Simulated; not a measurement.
# What r²SCAN and CCSD(T) cost for C5H2ClNS

C5H2ClNS (SMILES C#Cc1nc(Cl)cs1) has 10 atoms, and is taken here as neutral and with spin multiplicity 1. A run at the CCSD(T)/def2-SVP level (130 basis functions) finished in 50 s, on 2 threads of an Intel Xeon at 2.5 GHz (Skylake/Cascade Lake).

Neighbour distances include: C–Cl 1.72 Å, C–S 1.71 to 1.74 Å, C–N 1.31 to 1.35 Å, C–C 1.21 to 1.42 Å. Single points, run with an electronic-structure code. Hardware for each run: 2 threads of an Intel Xeon at 2.5 GHz (Skylake/Cascade Lake).

| Method | Basis | Energy (hartree) | Correlation energy (hartree) | Wall time | Notes |
| --- | --- | --- | --- | --- | --- |
| MP2 | def2-TZVPP (298 functions) | −1103.32854 | −1.32489 | 31 s | 16 frozen orbitals |
| CCSD(T) | def2-SVP (130 functions) | −1102.56984 | −1.14466 | 50 s | 16 frozen orbitals |

No ratio is drawn from the two times, since the runs differ in settings.

Another geometry was used too. Neighbour distances include: C–Cl 1.71 Å, C–S 1.71 to 1.76 Å, C–N 1.29 to 1.34 Å, C–C 1.20 to 1.40 Å. Single point, run with an electronic-structure code. Settings: def2-SVP (130 functions); no search from other starts. r²SCAN-D4 took 5.7 s on 2 threads of an Intel Xeon at 2.5 GHz (Skylake/Cascade Lake). Result: energy −1104.15007 hartree, HOMO–LUMO gap 3.59 eV.

The CCSD(T)/def2-SVP run was launched with `dft run input.yaml --threads 2 --pin off --max-ram 5220MiB --events-out events.jsonl --progress --plain --runs-dir runs`.

Times are wall-clock times, each measured once on a host shared with other jobs, which makes it rough. The program was a development build of December 2026, and later builds may differ in speed. Unless noted, its times include a search for a lower state from other starts. The results hold for the settings shown, and need not be converged.
